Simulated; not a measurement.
# C2H5F3Sn at 3 levels of theory: results, times and hardware

C2H5F3Sn (SMILES FC[CH2][SnH]([F])[F]) has 11 atoms, and is taken here as neutral and with spin multiplicity 1. A run at the CCSD(T)/def2-SVP level (121 basis functions) finished in 33 s, on 2 threads of an Arm Neoverse V2. Every run below took under a minute.

Neighbour distances include: Sn–F 1.94 Å, Sn–C 2.14 Å, C–F 1.39 Å, C–C 1.51 Å. Single points, run with an electronic-structure code. Settings: core potential. Each run used 2 threads of an Arm Neoverse V2.
- MP2 (def2-TZVPP, 275 functions; 9 frozen orbitals): 8.4 s; energy −591.95399 hartree, correlation energy −1.41991 hartree
- CCSD(T) (def2-SVP, 121 functions; 9 frozen orbitals): 33 s; energy −591.05915 hartree, correlation energy −1.01059 hartree

No cost ratio is given, since the runs differ in settings.

Another geometry was used too. Neighbour distances include: Sn–F 1.97 to 1.98 Å, Sn–C 2.21 Å, C–F 1.37 Å, C–C 1.51 Å. Single point, computed with an electronic-structure code. Settings: def2-SVP (121 functions); no search from other starts; core potential. r²SCAN-D4 took 2.3 s on 2 threads of an Arm Neoverse V2. Result: energy −592.69247 hartree, HOMO–LUMO gap 5.86 eV.

The CCSD(T)/def2-SVP run was launched with `dft run input.yaml --threads 2 --pin off --max-ram 5220MiB --events-out events.jsonl --progress --plain --runs-dir runs`.

Times are wall-clock times, each measured once on a host shared with other jobs, which makes it rough. The program was a development build of December 2026, and later builds may differ in speed. Unless noted, its times include a search for a lower state from other starts. Results belong to these settings; their convergence is not shown here.
